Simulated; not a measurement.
# Timings for C3H3K: HF and r²SCAN

C3H3K (SMILES [CH][C][CH2].[K]) has 7 atoms, and is taken here as neutral and with spin multiplicity 3, which need not be its ground state. A run at the r²SCAN-D4/def2-SVP level (81 basis functions) took 6.6 s, on 1 thread of an Arm Neoverse V1. Every run below took under ten seconds.

Neighbour distances: C–C 1.26 to 1.35 Å, C–H 1.06 to 1.10 Å. No bond of normal length joins C3H3 and K, which come within 3.47 Å. Single points, run with an electronic-structure code. Settings: unrestricted. Hardware for each run: 1 thread of an Arm Neoverse V1.
- r²SCAN-D4 (def2-SVP, 81 functions; no search from other starts): 6.6 s; energy −715.63290 hartree
- HF (STO-3G, 31 functions): 0.48 s; energy −706.88847 hartree

No ratio is drawn from the two times, since the runs differ in settings. ⟨S²⟩ of the unrestricted determinant reaches 2.74, against 2.00 for a pure spin state.

The r²SCAN-D4/def2-SVP run was launched with `dft run input.yaml --threads 1 --pin off --max-ram 2610MiB --events-out events.jsonl --progress --plain --runs-dir runs`.

Times are wall-clock times, each measured once on a shared host, where other jobs can slow it. The times of the program are those of a development build of December 2026. Unless noted, its times include a search for a lower state from other starts. The results hold for the settings shown, and need not be converged.
